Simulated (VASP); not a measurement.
# The cost of calculations on ZrNbB

The system is a crystal of composition ZrNbB. A run at the r²SCAN level (6 atoms, 10×10×5 k mesh) finished in 10 min in VASP, with 1 MPI rank on an AMD EPYC 7R13 (Zen 3).

Cell: 6 atoms, space group P4/nmm, edges of 3.479, 3.479 and 6.791 Å, angles of 90°, 13.70 Å³ per atom. Single points with forces and stress, computed with VASP 6.6.1.
- PBEsol+SOC (plane waves to 500 eV with PAW (B, Nb_sv, Zr_sv); 8×8×4 mesh; noncollinear spin; also populations): 12 min with 1 MPI rank on an Intel Xeon; pressure 21.5 GPa, largest force 0.887 eV/Å
- r²SCAN (plane waves to 520 eV with PAW (B, Nb_sv, Zr_sv); 10×10×5 mesh; no spin polarisation; also fields on a grid): 10 min with 1 MPI rank on an AMD EPYC 7R13 (Zen 3); no gap, pressure 27.7 GPa, largest force 0.898 eV/Å

No ratio is drawn from the two times, since the runs differ in hardware and settings. The forces show that the atoms are well away from equilibrium. The time of r²SCAN includes a first step with PBE, which took 2.7 min.

Each step of the r²SCAN run was launched with `mpirun -np 1 vasp_std > vasp.out`.

Each time is the wall time of a single run on a shared host, where other jobs can slow it. The results hold for the settings shown, and need not be converged.
